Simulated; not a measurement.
# CClGeN at 3 levels of theory: results, times and hardware

CClGeN has 4 atoms, and is taken here as neutral and with spin multiplicity 1. A run at the CCSD(T)/def2-TZVPP level (152 basis functions) took 23 s, on 1 thread of an Intel Xeon 6975P-C (Granite Rapids). Every run below took under a minute.

Neighbour distances: Ge–Cl 2.18 Å, Ge–N 1.88 Å, C–N 1.18 Å. Single points, computed with an electronic-structure code. Each one ran with 1 thread of an Intel Xeon 6975P-C (Granite Rapids).

| Method | Basis | Energy (hartree) | Correlation energy (hartree) | HOMO–LUMO gap (eV) | Dipole (D) | Wall time | Notes |
| --- | --- | --- | --- | --- | --- | --- | --- |
| PBE0 | def2-TZVPD (174 functions) | −2629.59480 | – | 4.89 | 3.24 | 4.5 s | also forces |
| CCSD(T) | def2-TZVPP (152 functions) | −2628.04587 | −0.78216 | – | – | 23 s | 16 frozen orbitals |

No ratio is drawn from the two times, since the runs differ in settings.

Another geometry was used too. Neighbour distances: Ge–Cl 2.14 Å, Ge–N 1.88 Å, C–N 1.18 Å. Single point, computed with an electronic-structure code. Settings: def2-SVP (78 functions); no search from other starts. r²SCAN-D4 took 0.89 s on 1 thread of an Intel Xeon 6975P-C (Granite Rapids). Result: energy −2629.49975 hartree, HOMO–LUMO gap 3.12 eV.

The CCSD(T)/def2-TZVPP run was launched with `dft run input.yaml --threads 1 --pin off --max-ram 2610MiB --events-out events.jsonl --progress --plain --runs-dir runs`.

Times are wall-clock times, each measured once on a host shared with other jobs, which makes it rough. The times of the program are those of a development build of December 2026. Unless noted, its times include a search for a lower state from other starts. Results belong to these settings; their convergence is not shown here.
